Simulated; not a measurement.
What PBE and RPA@PBE cost for TiN2H6Cl4

TiN2H6Cl4 has 13 atoms, and is taken here as neutral and with spin multiplicity 1. A run at the RPA@PBE/def2-TZVP level (291 basis functions) took 14 s, on 4 threads of an Arm Neoverse V1, building on an earlier run.

Neighbour distances: Ti–Cl 2.23 to 2.31 Å, Ti–N 2.29 Å, N–H 1.03 Å. Single points, run with an electronic-structure code. Settings: def2-TZVP (291 functions); no search from other starts; started from an earlier run. Each one ran with 4 threads of an Arm Neoverse V1.

Method     Energy (hartree)  Correlation energy (hartree)  HOMO–LUMO gap (eV)  Dipole (D)  Wall time  Notes
LDA        −2794.92662       –                             2.88                –           3.3 s
PBE-D4     −2802.72844       –                             2.94                6.74        7.0 s      also forces
r²SCAN-D4  −2803.62026       –                             3.24                –           13 s
PBE0-D4    −2802.88108       –                             5.08                –           13 s
ωB97M-V    −2803.59755       –                             9.33                –           30 s
ωB97X-V    −2803.36390       –                             9.46                –           26 s
MP2        −2800.79317       −1.60929                      –                   –           11 s       27 frozen orbitals
RPA@PBE    −2801.61221       −2.57381                      –                   –           14 s       27 frozen orbitals

No ratio to PBE-D4 is drawn for the higher levels, since the runs differ in settings.

The RPA@PBE run was launched with:
    dft run in.yaml --threads 4 --pin off --events-out ev --progress --plain --max-ram 4787MiB

Times are wall-clock times, each measured once on a shared host, where other jobs can slow it. The program was a development build of December 2026, and later builds may differ in speed. Results belong to these settings; their convergence is not shown here.
